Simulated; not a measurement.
Timings for CH7AlN: PBE, CCSD(T) and more

CH7AlN has 10 atoms, and is taken here with a charge of +1 and with spin multiplicity 1. A run at the CCSD(T)/def2-TZVPP level (202 basis functions) finished in 31 s, on 2 threads of an Intel Xeon at 2.3 GHz. Every run below took under a minute.

Neighbour distances: Al–C 1.94 Å, N–H 1.02 to 1.08 Å, C–H 1.10 Å. No bond of normal length joins CH3Al and NH4, which come within 2.43 Å. Single points, run with an electronic-structure code. Settings: def2-TZVPP (202 functions). Hardware for each run: 2 threads of an Intel Xeon at 2.3 GHz.

Method     Energy (hartree)  Correlation energy (hartree)  HOMO–LUMO gap (eV)  Wall time  Notes
PBE-D4     −339.01755        –                             –                   2.0 s
r²SCAN-D4  −339.18893        –                             –                   3.1 s
B3LYP-D4   −339.31970        –                             –                   2.2 s
PBE0-D4    −339.05198        –                             4.74                2.4 s
ωB97M-V    −339.20089        –                             –                   6.0 s
CCSD(T)    −338.64319        −0.53284                      –                   31 s       7 frozen orbitals

On like hardware and at like settings, r²SCAN-D4 took about 1.6 times as long as PBE-D4, ωB97M-V about 3.1 times and CCSD(T) about 16 times.

The CCSD(T) run was launched with:
    dft run in.yaml --threads 2 --pin off --events-out ev --progress --plain --max-ram 4352MiB

Each time is the wall time of a single run on a shared host, where other jobs can slow it. The times of the program are those of a development build of December 2026. Unless noted, its times include a search for a lower state from other starts. The results hold for the settings shown, and need not be converged.
